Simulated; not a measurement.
# Timings for C6H8Si: r²SCAN, CCSD(T) and more

C6H8Si (SMILES C#CC=C([SiH3])C=C) has 15 atoms, and is taken here as neutral and with spin multiplicity 1. A run at the CCSD(T)/def2-SVP level (142 basis functions) finished in 14 s, on 2 threads of an Intel Xeon 6975P-C (Granite Rapids). Every run below took under a minute.

Neighbour distances: Si–C 1.89 Å, C–C 1.22 to 1.46 Å, Si–H 1.49 Å, C–H 1.07 to 1.10 Å. Single points, run with an electronic-structure code. Each run used 2 threads of an Intel Xeon 6975P-C (Granite Rapids).
- MP2 (def2-TZVPP, 340 functions; 11 frozen orbitals): 11 s; energy −521.85078 hartree, correlation energy −1.06970 hartree
- CCSD(T) (def2-SVP, 142 functions; 11 frozen orbitals): 14 s; energy −521.41051 hartree, correlation energy −0.98657 hartree

No cost ratio is given, since the runs differ in settings.

Another geometry was used too. Neighbour distances: Si–C 1.89 Å, C–C 1.20 to 1.45 Å, Si–H 1.46 to 1.47 Å, C–H 1.05 to 1.09 Å. Single point, computed with an electronic-structure code. Settings: def2-SVP (142 functions); no search from other starts. r²SCAN-D4 took 1.6 s on 2 threads of an Intel Xeon 6975P-C (Granite Rapids). Result: energy −522.39180 hartree, HOMO–LUMO gap 3.44 eV.

The CCSD(T)/def2-SVP run was launched with `dft run input.yaml --threads 2 --pin off --max-ram 5220MiB --events-out events.jsonl --progress --plain --runs-dir runs`.

Times are wall-clock times, each measured once on a shared host, where other jobs can slow it. The times of the program are those of a development build of December 2026. Unless noted, its times include a search for a lower state from other starts. The results hold for the settings shown, and need not be converged.
